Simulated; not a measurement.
# C6H16Cl2HfN2 at 11 levels of theory: results, times and hardware

C6H16Cl2HfN2 has 27 atoms, and is taken here as neutral and with spin multiplicity 1. A run at the CCSD(T)/def2-TZVPP level (612 basis functions) needed 94 s, on one NVIDIA H100 GPU and 10 threads of an AMD EPYC 7R13 (Zen 3). Every run below took under five minutes.

Neighbour distances include: Hf–Cl 2.37 to 2.38 Å, Hf–N 2.01 Å, Hf–C 2.86 to 2.90 Å, C–N 1.44 to 1.46 Å. Single points, computed with an electronic-structure code. Settings: core potential. Each one ran with one NVIDIA H100 GPU and 10 threads of an AMD EPYC 7R13 (Zen 3).

| Method | Basis | Energy (hartree) | Correlation energy (hartree) | HOMO–LUMO gap (eV) | Dipole (D) | Wall time | Notes |
| --- | --- | --- | --- | --- | --- | --- | --- |
| BLYP-D4 | def2-TZVPP (612 functions) | −1316.43733 | – | 3.95 | – | 2.5 s |  |
| revPBE-D4 | def2-TZVPP (612 functions) | −1316.43355 | – | 3.99 | – | 2.5 s |  |
| B97M-V | def2-TZVPP (612 functions) | −1316.36392 | – | 4.44 | – | 3.7 s |  |
| r²SCAN-D4 | def2-TZVPP (612 functions) | −1316.36105 | – | 4.36 | 3.80 | 3.4 s | also forces |
| HSE06-D4 | def2-TZVPP (612 functions) | −1315.84365 | – | 5.28 | – | 2.9 s |  |
| PBE0-D4 | def2-TZVPP (612 functions) | −1315.88244 | – | 6.05 | – | 2.6 s |  |
| r²SCANh-D4 | def2-TZVPP (612 functions) | −1316.32659 | – | 5.14 | – | 3.1 s |  |
| B2PLYP | def2-TZVPP (612 functions) | −1315.91870 | – | – | – | 4.2 s | 18 frozen orbitals |
| MP2 | def2-QZVPP (1157 functions) | −1314.70999 | −2.37348 | – | – | 7.0 s | 18 frozen orbitals |
| RPA@PBE | def2-TZVPP (612 functions) | −1315.70923 | −3.54970 | – | – | 4.7 s | 18 frozen orbitals |
| CCSD(T) | def2-TZVPP (612 functions) | −1314.67929 | −2.38483 | – | – | 94 s | 18 frozen orbitals |

No ratio to BLYP-D4/def2-TZVPP is drawn for the higher levels, because of different settings or a GPU on a shared host.

The CCSD(T)/def2-TZVPP run was launched with `dft run in.yaml --threads 10 --pin off --events-out ev --progress --plain --max-ram 110592MiB --backend cuda --devices 0, --max-vram 75GiB`.

Each time is the wall time of a single run on a host shared with other jobs, which makes it rough. The times of the program are those of a development build of December 2026. Unless noted, its times include a search for a lower state from other starts. Results belong to these settings; their convergence is not shown here.
